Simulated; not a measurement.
# Sn24NO47: results and run times by method

The system is a supercell of composition Sn24NO47. A run at the HSE06 level (72 atoms, 1×1×1 shifted k mesh) finished in 55 s, on one NVIDIA GB300 GPU and 8 threads of an Arm Neoverse V2. Every run below took under a minute.

Cell: 72 atoms, edges of 9.538, 9.538 and 9.636 Å, angles of 90°, 12.18 Å³ per atom. Single point with forces, populations and analysis of states, run with an electronic-structure code. Settings: plane waves to 420 eV with PAW; a 1×1×1 shifted k mesh; spin-polarised; symmetry off. HSE06 took 55 s on one NVIDIA GB300 GPU and 8 threads of an Arm Neoverse V2. Result: gap 3.41 eV, largest force 0.260 eV/Å, net moment 1.00 μB.

Starting cell: 72 atoms, edges of 9.538, 9.538 and 9.636 Å, angles of 90°, 12.18 Å³ per atom. Its atoms' positions may differ from those above. Relaxation of the atoms, computed with an electronic-structure code. Further output: populations. Settings: plane waves to 420 eV with PAW; a 1×1×1 shifted k mesh; spin-polarised; symmetry off. PBEsol took 7.3 s on one NVIDIA GB300 GPU and 8 threads of an Arm Neoverse V2. Result: gap 1.07 eV, net moment 1.00 μB.

The HSE06 run was launched with `dft run in.yaml --threads 8 --pin off --max-ram 118750MiB --runs-dir r --events-out ev --progress --plain --backend cuda --devices 0,`.

Times are wall-clock times, each measured once on a shared host, where other jobs can slow it. Other jobs may have used the GPU too. The times of the program are those of a development build of December 2026. With spin, its times can include a search for a lower state. Gaps lie between the cell's highest filled and lowest empty level on the k mesh. Results belong to these settings; their convergence is not shown here.
